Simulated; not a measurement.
# The cost of calculations on Ba2SrP2

The system is a crystal of composition Ba2SrP2. A run at the r²SCAN level (5 atoms, 6×6×4 k mesh) finished in 8.5 s, on 1 thread of an AMD EPYC 9R45 (Zen 5). Every run below took under a minute.

Cell: 5 atoms, space group P3m1, edges of 5.109, 5.109 and 7.992 Å, angles of 90°, 90° and 120°, 36.12 Å³ per atom. Single points, run with an electronic-structure code. Settings: a 6×6×4 k mesh; no spin polarisation. Each one ran with 1 thread of an AMD EPYC 9R45 (Zen 5).
- PBE (plane waves to 420 eV with PAW; started from an earlier run; also bands on a path): 11 s; gap 1.31 eV
- r²SCAN (plane waves to 500 eV with PAW; also forces and stress): 8.5 s; gap 1.54 eV, pressure 0.0 GPa, largest force 0.018 eV/Å

No ratio is drawn from the two times, since the runs differ in settings.

The r²SCAN run was launched with `dft run input.yaml --threads 1 --pin off --max-ram 2560MiB --backend cpu --events-out ev --progress --plain --runs-dir out`.

Each time is the wall time of a single run on a host shared with other jobs, which makes it rough. The program was a development build of December 2026, and later builds may differ in speed. Gaps are read on the k mesh, which can miss the band edges. Results belong to these settings; their convergence is not shown here.
